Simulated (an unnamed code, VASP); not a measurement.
# How long does r²SCAN take for Ba2MgH6?

The system is a crystal of composition Ba2MgH6. A relaxation of cell and atoms at the r²SCAN+rVV10 level (9 atoms, 6×6×6 k mesh) took 34 min in VASP, with 1 MPI rank on an AMD EPYC (Zen 4).

Starting cell: 9 atoms, space group P-62m, edges of 6.261, 6.261 and 3.575 Å, angles of 90°, 90° and 120°, 13.49 Å³ per atom. Relaxation of cell and atoms, run with VASP 6.6.1. Settings: plane waves to 600 eV with PAW (Ba_sv, H, Mg); a 6×6×6 k mesh; no spin polarisation. r²SCAN+rVV10 took 34 min with 1 MPI rank on an AMD EPYC (Zen 4). Result: relaxed volume 14.12 Å³/atom, gap 2.36 eV.

The time of r²SCAN+rVV10 includes a first step with PBE, which took 74 s.

Starting cell: 9 atoms, space group P-62m, edges of 6.357, 6.357 and 3.637 Å, angles of 90°, 90° and 120°, 14.14 Å³ per atom. Relaxation of cell and atoms, computed with the unnamed code. Settings: plane waves to 420 eV with PAW; a 6×6×8 k mesh; no spin polarisation; PBE. Result: relaxed volume 14.15 Å³/atom, gap 2.00 eV.

Each step of the r²SCAN+rVV10 run was launched with `mpirun -np 1 vasp_std > vasp.out`.

Each time is the wall time of a single run on a shared host, where other jobs can slow it. The unnamed code was a development build of December 2026. Gaps are read on the k mesh, which can miss the band edges. Results belong to these settings; their convergence is not shown here.
